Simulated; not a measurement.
CH15N6NiS at 8 levels of theory: results, times and hardware

CH15N6NiS has 24 atoms, and is taken here with a charge of +1 and with spin multiplicity 1. A run at the MP2/def2-SVP level (222 basis functions) finished in 11 s, on 4 threads of an Arm Neoverse V1, building on an earlier run.

Neighbour distances: Ni–N 1.83 to 1.95 Å, C–S 1.61 Å, C–N 1.21 Å, N–H 1.03 to 1.10 Å. No bond of normal length joins CH9N4NiS, NH3 and NH3, which come within 1.69 Å. Single points, computed with an electronic-structure code. Settings: no search from other starts. Each run used 4 threads of an Arm Neoverse V1.

Method      Basis                      Energy (hartree)  Correlation energy (hartree)  HOMO–LUMO gap (eV)  Wall time  Notes
LDA         def2-TZVP (389 functions)  −2275.16745       –                             1.31                4.9 s      started from an earlier run
PBE-D4      def2-TZVP (389 functions)  −2281.45225       –                             1.37                8.5 s      started from an earlier run
r²SCAN-D4   def2-TZVP (389 functions)  −2282.04304       –                             1.75                16 s       started from an earlier run
HF          6-31G (133 functions)      −2277.13883       –                             10.72               2.9 s
B3LYP-D4    6-31G (133 functions)      −2281.81573       –                             3.97                4.6 s
PBE0-D4     def2-TZVP (389 functions)  −2281.47042       –                             4.06                20 s       started from an earlier run
r²SCANh-D4  def2-TZVP (389 functions)  −2281.98721       –                             2.80                27 s       started from an earlier run
MP2         def2-SVP (222 functions)   −2278.70281       −1.75126                      –                   11 s       17 frozen orbitals; started from an earlier run

With matching settings and hardware, B3LYP-D4/6-31G took about 1.6 times as long as HF/6-31G. No ratio to HF/6-31G is drawn for PBE0-D4/def2-TZVP, r²SCANh-D4/def2-TZVP or MP2/def2-SVP, since the runs differ in settings.

The MP2/def2-SVP run was launched with:
    dft run in.yaml --threads 4 --pin off --events-out ev --progress --plain --max-ram 9574MiB

Each time is the wall time of a single run on a host shared with other jobs, which makes it rough. The times of the program are those of a development build of December 2026. The results hold for the settings shown, and need not be converged.
